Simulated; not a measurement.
# The cost of calculations on ReO

ReO (SMILES [O]=[Re+]) has 2 atoms, and is taken here with a charge of +1 and with spin multiplicity 1. A run at the PBE0-D4/def2-SVP level (46 basis functions) took 0.91 s, on 2 threads of an Intel Xeon at 2.5 GHz (Skylake/Cascade Lake). Every run below took under a minute.

Neighbour distances: Re–O 1.59 Å. Single points, computed with an electronic-structure code. Settings: core potential. Each run used 2 threads of an Intel Xeon at 2.5 GHz (Skylake/Cascade Lake).

| Method | Basis | Energy (hartree) | Wall time | Notes |
| --- | --- | --- | --- | --- |
| LDA | def2-TZVPP | −152.44337 | 4.8 s |  |
| PBE-D4 | def2-TZVPP | −153.07992 | 6.9 s |  |
| r²SCAN-D4 | def2-TZVPP | −153.09024 | 17 s |  |
| B3LYP-D4 | def2-TZVPP | −153.13409 | 1.5 s |  |
| PBE0-D4 | def2-SVP (46 functions) | −152.90472 | 0.91 s |  |
| ωB97M-V | def2-TZVPP | −153.00276 | 20 s |  |
| B2PLYP | def2-TZVPP | −152.94722 | 5.2 s | 1 frozen orbital |

On like hardware and at like settings, r²SCAN-D4/def2-TZVPP took about 2.5 times as long as PBE-D4/def2-TZVPP, ωB97M-V/def2-TZVPP about 2.9 times and B2PLYP/def2-TZVPP about 0.75 times. A ratio under one can come from fewer iterations or a quieter host. No ratio to PBE-D4/def2-TZVPP is drawn for PBE0-D4/def2-SVP, since the runs differ in settings.

The PBE0-D4/def2-SVP run was launched with `dft run input.yaml --threads 2 --pin off --max-ram 5120MiB --backend cpu --events-out ev --progress --plain --runs-dir out`.

Each time is the wall time of a single run on a host shared with other jobs, which makes it rough. The program was a development build of December 2026, and later builds may differ in speed. Unless noted, its times include a search for a lower state from other starts. Results belong to these settings; their convergence is not shown here.
